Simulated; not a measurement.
# Timings for C2H5AlCaO: HF and r²SCAN

C2H5AlCaO has 10 atoms, and is taken here as neutral and with spin multiplicity 1. A run at the r²SCAN-D4/def2-SVP level (109 basis functions) took 2.7 s, on 2 threads of an Arm Neoverse V2. Every run below took under ten seconds.

Neighbour distances include: Ca–Al 2.83 Å, Ca–O 2.50 Å, Ca–C 2.28 to 2.72 Å, Al–O 1.70 Å. Single points, run with an electronic-structure code. Each one ran with 2 threads of an Arm Neoverse V2.
- r²SCAN-D4 (def2-SVP, 109 functions; no search from other starts): 2.7 s; energy −1074.04612 hartree
- HF (STO-3G, 42 functions): 0.20 s; energy −1060.42641 hartree

No ratio is drawn from the two times, since the runs differ in settings.

The r²SCAN-D4/def2-SVP run was launched with `dft run input.yaml --threads 2 --pin off --max-ram 4350MiB --events-out events.jsonl --progress --plain --runs-dir runs`.

Times are wall-clock times, each measured once on a shared host, where other jobs can slow it. The times of the program are those of a development build of December 2026. Unless noted, its times include a search for a lower state from other starts. Results belong to these settings; their convergence is not shown here.
